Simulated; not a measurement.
# NbSi11N16: results and run times by method

The system is a supercell of composition NbSi11N16. A run at the HSE06 level (28 atoms, 1×1×1 shifted k mesh) finished in 28 s, on 8 threads of an AMD EPYC 7R43 (Zen 3), building on an earlier run.

Cell: 28 atoms, edges of 7.663, 7.663 and 5.852 Å, angles of 90°, 90° and 120°, 10.63 Å³ per atom. Single points with forces, run with an electronic-structure code. Settings: a 1×1×1 shifted k mesh; spin-polarised; total moment held. Hardware for each run: 8 threads of an AMD EPYC 7R43 (Zen 3).
- LDA (plane waves to 420 eV with PAW (an earlier set)): 3.6 s; gap 0.53 eV, largest force 0.159 eV/Å, net moment 1.00 μB
- PBE (plane waves to 550 eV with PAW (an earlier set)): 4.2 s; gap 0.70 eV, largest force 0.019 eV/Å, net moment 1.00 μB
- r²SCAN (plane waves to 500 eV with PAW (an earlier set)): 6.2 s; gap 1.02 eV, largest force 0.355 eV/Å, net moment 1.00 μB
- HSE06 (plane waves to 420 eV with PAW (an earlier set); started from an earlier run; also populations, field gradients and analysis of states): 28 s; gap 2.18 eV, largest force 0.212 eV/Å, net moment 1.00 μB

No ratio to PBE is drawn for r²SCAN or HSE06, since the runs differ in settings. The gap is 1.65 eV wider with HSE06 than with LDA.

The HSE06 run was launched with `dft run input.yaml --threads 8 --pin off --max-ram 18841MiB --backend cpu --events-out ev --progress --plain --runs-dir out`.

Times are wall-clock times, each measured once on a host shared with other jobs, which makes it rough. The program was a development build of December 2026, and later builds may differ in speed. With spin, its times can include a search for a lower state. Gaps lie between the cell's highest filled and lowest empty level on the k mesh. The 1×1×1 mesh is coarse, and a denser one would cost more. Results belong to these settings; their convergence is not shown here.
